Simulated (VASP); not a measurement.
# How long does HSE06 take for CaCl2?

The system is a sheet of composition CaCl2. A run at the HSE06 level (3 atoms, 6×6×1 k mesh) finished in 40 min in VASP, with 1 MPI rank on an Intel Xeon Platinum 8375C (Ice Lake).

Cell: 3 atoms, edges of 3.940, 3.940 and 30.620 Å, angles of 90°, 90° and 120°. Single points with forces and stress, computed with VASP 6.6.1. Settings: a 6×6×1 k mesh; no spin polarisation.

| Method | Basis | Gap (eV) | Largest force (eV/Å) | Wall time | Hardware | Notes |
| --- | --- | --- | --- | --- | --- | --- |
| LDA | PAW (Ca_sv, Cl), 520 eV | 4.54 | 0.374 | 61 s | 1 MPI rank, Intel Xeon Platinum 8559C (Emerald Rapids) | also fields on a grid |
| PBE | PAW (Ca_sv, Cl), 520 eV | 4.79 | 0.029 | 99 s | 1 MPI rank, Intel Xeon Platinum 8559C (Emerald Rapids) | also fields on a grid |
| r²SCAN | PAW (Ca_sv, Cl), 520 eV | 5.26 | 0.020 | 5.2 min | 1 MPI rank, Intel Xeon Platinum 8559C (Emerald Rapids) | also fields on a grid |
| HSE06 | PAW (Ca_sv, Cl), 400 eV | 6.23 | 0.056 | 40 min | 1 MPI rank, Intel Xeon Platinum 8375C (Ice Lake) |  |

At the same numerical settings on the same kind of machine, r²SCAN took about 5.0 times as long as LDA. No ratio to LDA is drawn for HSE06, since the runs differ in hardware and settings. The gap is 0.47 eV wider with r²SCAN than with PBE. The times of r²SCAN and HSE06 include a first step with PBE, which took 47 s and 77 s.

Each step of the HSE06 run was launched with `mpirun -np 1 vasp_std > vasp.out`.

Each time is the wall time of a single run on a shared host, where other jobs can slow it. Gaps are read on the k mesh, which can miss the band edges. The results hold for the settings shown, and need not be converged.
